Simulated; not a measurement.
# Cu3: results and run times by method

Cu3 has 3 atoms, and is taken here as neutral and with spin multiplicity 2. A run at the CCSD(T)/def2-TZVP level (135 basis functions) needed 27 s, on 4 threads of an Arm Neoverse V1, building on an earlier run. Every run below took under a minute.

Neighbour distances: Cu–Cu 2.29 to 2.48 Å. Single points, computed with an electronic-structure code. Settings: unrestricted; no search from other starts. Each run used 4 threads of an Arm Neoverse V1.

| Method | Basis | Energy (hartree) | Correlation energy (hartree) | Wall time | Notes |
| --- | --- | --- | --- | --- | --- |
| BLYP-D4 | def2-TZVP (135 functions) | −4921.89069 | – | 4.0 s | started from an earlier run |
| PBE-D4 | def2-TZVP (135 functions) | −4920.86125 | – | 3.4 s | started from an earlier run |
| r²SCAN-D4 | def2-TZVP (135 functions) | −4921.53364 | – | 9.0 s | started from an earlier run |
| HF | 6-31G (81 functions) | −4915.82128 | – | 1.9 s |  |
| B3LYP-D4 | 6-31G (81 functions) | −4920.68935 | – | 8.0 s |  |
| HSE06-D4 | def2-TZVP (135 functions) | −4920.82818 | – | 6.5 s | started from an earlier run |
| PBE0-D4 | def2-TZVP (135 functions) | −4920.83624 | – | 6.5 s | started from an earlier run |
| PBE-QIDH | def2-TZVP (135 functions) | −4919.96714 | – | 11 s | 27 frozen orbitals; started from an earlier run |
| RPA@PBE | def2-TZVP (135 functions) | −4918.23068 | −1.59657 | 7.5 s | 27 frozen orbitals; started from an earlier run |
| CCSD(T) | def2-TZVP (135 functions) | −4917.94932 | −1.16926 | 27 s | 27 frozen orbitals; started from an earlier run |

At the same numerical settings on the same kind of machine, B3LYP-D4/6-31G took about 4.3 times as long as HF/6-31G. No ratio to HF/6-31G is drawn for the other higher levels, since the runs differ in settings.

The CCSD(T)/def2-TZVP run was launched with `dft run in.yaml --threads 4 --pin off --events-out ev --progress --plain --max-ram 3916MiB`.

Each time is the wall time of a single run on a host shared with other jobs, which makes it rough. The program was a development build of December 2026, and later builds may differ in speed. Results belong to these settings; their convergence is not shown here.
